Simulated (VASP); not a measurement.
# How long does r²SCAN take for ScIn3N2?

The system is a crystal of composition ScIn3N2. A run at the r²SCAN level (6 atoms, 12×12×4 k mesh) needed 20 min in VASP, with 1 MPI rank on an Intel Xeon.

Cell: 6 atoms, space group P3m1, edges of 3.383, 3.383 and 11.586 Å, angles of 90°, 90° and 120°, 19.14 Å³ per atom. Single points with forces and stress, computed with VASP 6.6.1. Settings: a 12×12×4 k mesh; no spin polarisation.
- PBE (plane waves to 520 eV with PAW (In_d, N, Sc_sv); also fields on a grid): 5.6 min with 1 MPI rank on an AMD EPYC (Zen 5); no gap, pressure 0.2 GPa, largest force 0.059 eV/Å
- r²SCAN (plane waves to 660 eV with PAW (In_d, N, Sc_sv)): 20 min with 1 MPI rank on an Intel Xeon; no gap, pressure −1.6 GPa, largest force 0.257 eV/Å

No ratio is drawn from the two times, since the runs differ in hardware and settings. The time of r²SCAN includes a first step with PBE, which took 6.1 min.

Each step of the r²SCAN run was launched with `mpirun -np 1 vasp_std > vasp.out`.

Times are wall-clock times, each measured once on a shared host, where other jobs can slow it. Results belong to these settings; their convergence is not shown here.
